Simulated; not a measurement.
# Timings for CH3ClMoOS: r²SCAN, CCSD(T) and more

CH3ClMoOS (SMILES [CH3][Mo](=[O])(=[S])[Cl]) has 8 atoms, and is taken here as neutral and with spin multiplicity 3, which need not be its ground state. A run at the CCSD(T)/def2-SVP level (110 basis functions) finished in 2.2 min, on 2 threads of an Arm Neoverse V2.

Neighbour distances include: Mo–Cl 2.29 Å, Mo–S 2.34 Å, Mo–O 1.65 Å, Mo–C 2.09 Å. Single points, run with an electronic-structure code. Settings: unrestricted; core potential. Each one ran with 2 threads of an Arm Neoverse V2.
- MP2 (def2-TZVPP, 244 functions; 12 frozen orbitals): 95 s; energy −1040.48382 hartree, correlation energy −1.30625 hartree
- CCSD(T) (def2-SVP, 110 functions; 12 frozen orbitals): 2.2 min; energy −1039.71911 hartree, correlation energy −1.01035 hartree

No ratio is drawn from the two times, since the runs differ in settings.

Another geometry was used too. Neighbour distances include: Mo–Cl 2.25 Å, Mo–S 2.10 Å, Mo–O 1.66 Å, Mo–C 2.09 Å. Single point with forces, run with an electronic-structure code. Settings: STO-3G (58 functions); restricted open-shell. PBE0-D3(BJ) took 1.9 s on 4 threads of an Intel Xeon 6975P-C (Granite Rapids). Result: energy −4899.89302 hartree, dipole 2.74 D.

Another geometry was used too. Neighbour distances include: Mo–Cl 2.12 Å, Mo–S 2.36 Å, Mo–O 1.63 Å, Mo–C 2.17 Å. Single point, run with an electronic-structure code. Settings: def2-SVP (110 functions); unrestricted; no search from other starts; core potential. r²SCAN-D4 took 9.9 s on 2 threads of an Arm Neoverse V2. Result: energy −1041.35482 hartree.

The CCSD(T)/def2-SVP run was launched with `dft run input.yaml --threads 2 --pin off --max-ram 5220MiB --events-out events.jsonl --progress --plain --runs-dir runs`.

Times are wall-clock times, each measured once on a shared host, where other jobs can slow it. The program was a development build of December 2026, and later builds may differ in speed. Unless noted, its times include a search for a lower state from other starts. The results hold for the settings shown, and need not be converged.
